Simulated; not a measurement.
# How long does PBE0 take for C3H8AlCl?

C3H8AlCl (SMILES C[CH2][Al]([CH3])[Cl]) has 13 atoms, and is taken here as neutral and with spin multiplicity 3, which need not be its ground state. A run at the PBE0/def2-SVPD level (175 basis functions) needed 33 s, on 2 threads of an Intel Xeon at 2.5 GHz (Skylake/Cascade Lake). Every run below took under a minute.

Neighbour distances: Al–Cl 2.13 Å, Al–C 1.95 to 1.96 Å, C–C 1.54 Å, C–H 1.10 to 1.11 Å. Single point, computed with an electronic-structure code. Settings: def2-SVPD (175 functions); unrestricted. PBE0 took 33 s on 2 threads of an Intel Xeon at 2.5 GHz (Skylake/Cascade Lake). Result: energy −820.95526 hartree.

Another geometry was used too. Neighbour distances: Al–Cl 2.04 Å, Al–C 1.99 to 2.01 Å, C–C 1.53 Å, C–H 1.09 to 1.10 Å. Single point, computed with an electronic-structure code. Settings: def2-SVP (118 functions); unrestricted; no search from other starts. r²SCAN-D4 took 12 s on 2 threads of an Intel Xeon at 2.5 GHz (Skylake/Cascade Lake). Result: energy −821.22791 hartree.

The PBE0/def2-SVPD run was launched with `dft run input.yaml --threads 2 --pin off --max-ram 5220MiB --events-out events.jsonl --progress --plain --runs-dir runs`.

Times are wall-clock times, each measured once on a shared host, where other jobs can slow it. The program was a development build of December 2026, and later builds may differ in speed. Unless noted, its times include a search for a lower state from other starts. Results belong to these settings; their convergence is not shown here.
